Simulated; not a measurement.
# How long does r²SCAN take for Hg2Sb?

The system is a crystal of composition Hg2Sb. A relaxation of cell and atoms at the r²SCAN level (3 atoms, 6×6×6 k mesh) finished in 82 s, on 1 thread of an Intel Xeon Platinum 8259CL (Cascade Lake). Every run below took under five minutes.

Starting cell: 3 atoms, space group P6/mmm, edges of 4.475, 4.475 and 3.244 Å, angles of 90°, 90° and 120°, 18.75 Å³ per atom. Relaxation of cell and atoms, run with an electronic-structure code. Settings: plane waves to 500 eV with PAW; a 6×6×6 k mesh; no spin polarisation. r²SCAN took 82 s on 1 thread of an Intel Xeon Platinum 8259CL (Cascade Lake). Result: relaxed volume 25.72 Å³/atom, no gap.

Starting cell: 3 atoms, space group P6/mmm, edges of 5.258, 5.258 and 3.040 Å, angles of 90°, 90° and 120°, 24.27 Å³ per atom. Relaxation of cell and atoms, run with an electronic-structure code. Settings: plane waves to 420 eV with PAW; a 12×12×14 k mesh; no spin polarisation. PBEsol took 61 s on 1 thread of an Intel Xeon Platinum 8488C (Sapphire Rapids). Result: relaxed volume 24.48 Å³/atom, no gap.

The r²SCAN run was launched with `dft run input.yaml --threads 1 --pin off --max-ram 2560MiB --backend cpu --events-out ev --progress --plain --runs-dir out`.

Each time is the wall time of a single run on a shared host, where other jobs can slow it. The times of the program are those of a development build of December 2026. The results hold for the settings shown, and need not be converged.
